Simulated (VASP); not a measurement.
# What PBEsol and r²SCAN cost for HfMnF

The system is a crystal of composition HfMnF. A run at the r²SCAN level (12 atoms, 3×5×3 k mesh) took 19 min in VASP, with 4 MPI ranks on an Intel Xeon Platinum 8375C (Ice Lake).

Cell: 6 atoms, space group P4/nmm, edges of 3.649, 3.649 and 6.242 Å, angles of 90°, 13.85 Å³ per atom. Single point with forces and stress, computed with VASP 6.6.1. Settings: plane waves to 600 eV with PAW (F, Hf_pv, Mn_pv); a 9×9×6 k mesh; no spin polarisation. PBEsol took 2.2 min with 1 MPI rank on an Intel Xeon 6975P-C (Granite Rapids). Result: no gap, pressure 7.7 GPa, largest force 4.520 eV/Å.

The forces show that the atoms are well away from equilibrium.

Another cell: 12 atoms, space group P4/nmm, edges of 7.285, 3.643 and 6.232 Å, angles of 90°, 13.78 Å³ per atom. Single point with forces, stress and populations, run with VASP 6.6.1. Settings: plane waves to 660 eV with PAW (F, Hf_pv, Mn_pv); a 3×5×3 k mesh; spin-polarised. r²SCAN took 19 min with 4 MPI ranks on an Intel Xeon Platinum 8375C (Ice Lake). Result: no gap, pressure 25.5 GPa, largest force 4.133 eV/Å, net moment 12.80 μB.

The forces show that the atoms are well away from equilibrium. The time of r²SCAN includes a first step with PBE, which took 7.2 min.

Each step of the r²SCAN run was launched with `mpirun -np 4 vasp_std > vasp.out`.

Times are wall-clock times, each measured once on a host shared with other jobs, which makes it rough. The results hold for the settings shown, and need not be converged.
